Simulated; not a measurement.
# ZnH2O at 7 levels of theory: results, times and hardware

ZnH2O (SMILES [OH][ZnH]) has 4 atoms, and is taken here as neutral and with spin multiplicity 3, which need not be its ground state. A run at the CCSD(T)/aug-cc-pVDZ level (100 basis functions) took 4.1 min, on 1 thread of an Arm Neoverse V2. Every run below took under five minutes.

Neighbour distances: Zn–O 1.77 Å, Zn–H 1.51 Å, O–H 0.96 Å. Single points, run with an electronic-structure code. Settings: unrestricted. Each one ran with 1 thread of an Arm Neoverse V2.

| Method | Basis | Energy (hartree) | Correlation energy (hartree) | Wall time | Notes |
| --- | --- | --- | --- | --- | --- |
| PBE | aug-cc-pVDZ (100 functions) | −1855.32364 | – | 29 s |  |
| revPBE | aug-cc-pVDZ (100 functions) | −1855.53007 | – | 30 s |  |
| r²SCAN | aug-cc-pVDZ (100 functions) | −1855.61753 | – | 93 s |  |
| HF | aug-cc-pVDZ (100 functions) | −1853.71059 | – | 23 s |  |
| B3LYP | 6-31G* (55 functions) | −1855.32364 | – | 20 s |  |
| MP2 | aug-cc-pVDZ (100 functions) | −1854.55586 | −0.84527 | 29 s | 6 frozen orbitals |
| CCSD(T) | aug-cc-pVDZ (100 functions) | −1854.52092 | −0.81034 | 4.1 min | 6 frozen orbitals |

No ratio to PBE/aug-cc-pVDZ is drawn for the higher levels, because of different settings or searches for a lower state. MP2/aug-cc-pVDZ gives 104 % of the correlation energy of CCSD(T)/aug-cc-pVDZ.

The CCSD(T)/aug-cc-pVDZ run was launched with `dft run molecule.yaml --threads 1 --pin off --max-ram 2610MiB --events-out events.jsonl --progress --plain --runs-dir runs`.

Each time is the wall time of a single run on a shared host, where other jobs can slow it. The times of the program are those of a development build of December 2026. Unless noted, its times include a search for a lower state from other starts. Results belong to these settings; their convergence is not shown here.
